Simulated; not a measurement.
# N3H2Se at 2 levels of theory: results, times and hardware

N3H2Se (SMILES N#[N+][Se]N) has 6 atoms, and is taken here with a charge of +1 and with spin multiplicity 1. A run at the r²SCAN-D4/def2-SVP level (84 basis functions) finished in 1.2 s, on 2 threads of an Arm Neoverse V2. Every run below took under ten seconds.

Neighbour distances: N–Se 1.76 to 1.77 Å, N–N 1.11 Å, N–H 1.01 Å. Single points, run with an electronic-structure code. Hardware for each run: 2 threads of an Arm Neoverse V2.

| Method | Basis | Energy (hartree) | Wall time | Notes |
| --- | --- | --- | --- | --- |
| r²SCAN-D4 | def2-SVP (84 functions) | −2566.15103 | 1.2 s | no search from other starts |
| HF | STO-3G (35 functions) | −2535.66751 | 0.14 s |  |

No cost ratio is given, since the runs differ in settings.

The r²SCAN-D4/def2-SVP run was launched with `dft run input.yaml --threads 2 --pin off --max-ram 4350MiB --events-out events.jsonl --progress --plain --runs-dir runs`.

Times are wall-clock times, each measured once on a host shared with other jobs, which makes it rough. The times of the program are those of a development build of December 2026. Unless noted, its times include a search for a lower state from other starts. Results belong to these settings; their convergence is not shown here.
